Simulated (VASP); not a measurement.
# How long does r²SCAN take for LiFeP?

The system is a crystal of composition LiFeP. A relaxation of cell and atoms at the r²SCAN level (6 atoms, 10×10×6 k mesh) took 24 min in VASP, with 1 MPI rank on an Intel Xeon 6975P-C (Granite Rapids).

Starting cell: 6 atoms, space group P4/nmm, edges of 3.667, 3.667 and 5.829 Å, angles of 90°, 13.06 Å³ per atom. Relaxations of cell and atoms, run with VASP 6.6.1. Settings: a 10×10×6 k mesh; no spin polarisation.

| Method | Basis | Relaxed volume (Å³/atom) | Gap (eV) | Wall time | Hardware |
| --- | --- | --- | --- | --- | --- |
| LDA | PAW (Fe, Li_sv, P), 750 eV | 12.50 | none | 19 min | 1 MPI rank, Intel Xeon |
| PBEsol | PAW (Fe, Li_sv, P), 750 eV | 12.92 | none | 12 min | 1 MPI rank, Intel Xeon |
| r²SCAN | PAW (Fe, Li_sv, P), 600 eV | 13.12 | none | 24 min | 1 MPI rank, Intel Xeon 6975P-C (Granite Rapids) |

No ratio to LDA is drawn for r²SCAN, since the runs differ in hardware and settings.

The r²SCAN run was launched with `mpirun -np 1 vasp_std > vasp.out`.

Each time is the wall time of a single run on a host shared with other jobs, which makes it rough. Results belong to these settings; their convergence is not shown here.
